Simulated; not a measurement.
# MgVMnP2O8F2: results and run times by method

The system is a periodic cell of composition MgVMnP2O8F2. A run at the r²SCAN level (15 atoms, 7×7×5 k mesh) needed 22 min, on 1 thread of an Arm Neoverse V2.

Cell: 15 atoms, space group P-1, edges of 5.275, 5.449 and 7.364 Å, angles of 69°, 71.3° and 89.9°, 12.38 Å³ per atom. Single points with forces, stress, populations and field gradients, run with an electronic-structure code. Settings: a 7×7×5 k mesh; spin-polarised. Hardware for each run: 1 thread of an Arm Neoverse V2.

| Method | Basis | Gap (eV) | Pressure (GPa) | Largest force (eV/Å) | Net moment (μB) | Wall time |
| --- | --- | --- | --- | --- | --- | --- |
| PBE | PAW, 420 eV | 0.05 | −1.2 | 0.738 | 6.00 | 11 min |
| r²SCAN | PAW, 500 eV | 0.15 | −6.3 | 0.435 | 6.00 | 22 min |

No ratio is drawn from the two times, since the runs differ in settings.

The r²SCAN run was launched with `dft run input.yaml --threads 1 --pin off --max-ram 3072MiB --backend cpu --events-out ev --progress --plain --runs-dir out`.

Times are wall-clock times, each measured once on a shared host, where other jobs can slow it. The program was a development build of December 2026, and later builds may differ in speed. With spin, its times can include a search for a lower state. Gaps are read on the k mesh, which can miss the band edges. The results hold for the settings shown, and need not be converged.
